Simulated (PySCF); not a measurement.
# How long does B3LYP take for CH2O2S?

CH2O2S (SMILES [CH2][S+](=O)=O) has 6 atoms, and is taken here with a charge of +1 and with spin multiplicity 2. A run at the B3LYP-D3(BJ)/def2-TZVP level (142 basis functions) took 8.6 s in PySCF, on 1 thread of an Arm Neoverse N1. Every run below took under ten seconds.

Neighbour distances: S–O 1.43 Å, C–S 1.70 Å, C–H 1.10 Å. Single points, run with PySCF 2.14.0 (with in-house routines). Settings: def2-TZVP (142 functions); unrestricted; density fitting. Each run used 1 thread of an Arm Neoverse N1.
- B3LYP-D3(BJ): 8.6 s; energy −587.62002 hartree
- PBE0-D3(BJ): 9.2 s; energy −587.26055 hartree

Times are wall-clock times, each measured once on a host shared with other jobs, which makes it rough. The results hold for the settings shown, and need not be converged.
